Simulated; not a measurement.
# Timings for NiSi3: PBE, PBE0 and more

NiSi3 has 4 atoms, and is taken here with a charge of +1 and with spin multiplicity 2. A run at the PBE0-D4/def2-TZVP level (156 basis functions) finished in 8.0 s, on 4 threads of an Intel Xeon Platinum 8488C (Sapphire Rapids), building on an earlier run. Every run below took under ten seconds.

Neighbour distances: Ni–Si 2.14 to 2.38 Å, Si–Si 2.22 Å. Single points, run with an electronic-structure code. Settings: def2-TZVP (156 functions); unrestricted; no search from other starts; started from an earlier run. Hardware for each run: 4 threads of an Intel Xeon Platinum 8488C (Sapphire Rapids).

| Method | Energy (hartree) | Wall time |
| --- | --- | --- |
| PBE-D4 | −2375.88299 | 2.1 s |
| r²SCAN-D4 | −2376.43001 | 4.8 s |
| PBE0-D4 | −2375.89831 | 8.0 s |

No ratio to PBE-D4 is drawn for r²SCAN-D4 or PBE0-D4, because of a start from an earlier run.

The PBE0-D4 run was launched with `dft run in.yaml --threads 4 --pin off --events-out ev --progress --plain --max-ram 3916MiB`.

Times are wall-clock times, each measured once on a shared host, where other jobs can slow it. The times of the program are those of a development build of December 2026. Results belong to these settings; their convergence is not shown here.
